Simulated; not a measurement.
Timings for C4H7F3N: r²SCAN, CCSD(T) and more

C4H7F3N (SMILES FC(F)(F)C1CC[NH2+]1) has 15 atoms, and is taken here with a charge of +1 and with spin multiplicity 1. A run at the CCSD(T)/def2-SVP level (147 basis functions) finished in 37 s, on 4 threads of an Arm Neoverse V2. Every run below took under a minute.

Neighbour distances include: C–F 1.32 to 1.35 Å, C–N 1.53 to 1.54 Å, C–C 1.53 to 1.54 Å, N–H 1.03 Å. Single points, run with an electronic-structure code. Each run used 4 threads of an Arm Neoverse V2.

Method   Basis                       Energy (hartree)  Correlation energy (hartree)  Wall time  Notes
MP2      def2-TZVPP (346 functions)  −509.88024        −1.59991                      7.5 s      8 frozen orbitals
CCSD(T)  def2-SVP (147 functions)    −509.01371        −1.34282                      37 s       8 frozen orbitals

No ratio is drawn from the two times, since the runs differ in settings.

Another geometry was used too. Neighbour distances include: C–F 1.32 to 1.34 Å, C–N 1.50 Å, C–C 1.53 to 1.54 Å, N–H 1.03 Å. Single point, computed with an electronic-structure code. Settings: def2-SVP (147 functions); no search from other starts. r²SCAN-D4 took 1.7 s on 4 threads of an Arm Neoverse V2. Result: energy −510.01706 hartree.

The CCSD(T)/def2-SVP run was launched with:
    dft run input.yaml --threads 4 --pin off --max-ram 7830MiB --events-out events.jsonl --progress --plain --runs-dir runs

Times are wall-clock times, each measured once on a host shared with other jobs, which makes it rough. The program was a development build of December 2026, and later builds may differ in speed. Unless noted, its times include a search for a lower state from other starts. Results belong to these settings; their convergence is not shown here.
